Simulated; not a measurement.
# How long does HSE06 take for Si18N23O?

The system is a supercell of composition Si18N23O. A run at the HSE06 level (42 atoms, 1×1×1 shifted k mesh) finished in 70 s, on one NVIDIA H100 GPU and 2 threads of an AMD EPYC 7R13 (Zen 3). Every run below took under five minutes.

Cell: 42 atoms, edges of 7.625, 7.625 and 8.731 Å, angles of 90°, 90° and 120°, 10.47 Å³ per atom. Single point with forces, populations and analysis of states, computed with an electronic-structure code. Settings: plane waves to 420 eV with PAW; a 1×1×1 shifted k mesh; spin-polarised; symmetry off. HSE06 took 70 s on one NVIDIA H100 GPU and 2 threads of an AMD EPYC 7R13 (Zen 3). Result: gap 2.43 eV, largest force 0.390 eV/Å, net moment 1.00 μB.

Starting cell: 42 atoms, edges of 7.625, 7.625 and 8.731 Å, angles of 90°, 90° and 120°, 10.47 Å³ per atom. Its atoms' positions may differ from those above. Relaxation of the atoms, run with an electronic-structure code. Further output: populations. Settings: plane waves to 420 eV with PAW; a 1×1×1 shifted k mesh; spin-polarised; symmetry off. PBEsol took 41 s on one NVIDIA H100 GPU and 2 threads of an AMD EPYC 7R13 (Zen 3). Result: gap 1.02 eV, net moment 1.00 μB.

The HSE06 run was launched with `dft run in.yaml --threads 2 --pin off --max-ram 30400MiB --runs-dir r --events-out ev --progress --plain --backend cuda --devices 0, --max-vram 18GiB`.

Each time is the wall time of a single run on a host shared with other jobs, which makes it rough. Other jobs may have used the GPU too. The times of the program are those of a development build of December 2026. With spin, its times can include a search for a lower state. Gaps lie between the cell's highest filled and lowest empty level on the k mesh. The 1×1×1 mesh is coarse, and a denser one would cost more. The results hold for the settings shown, and need not be converged.
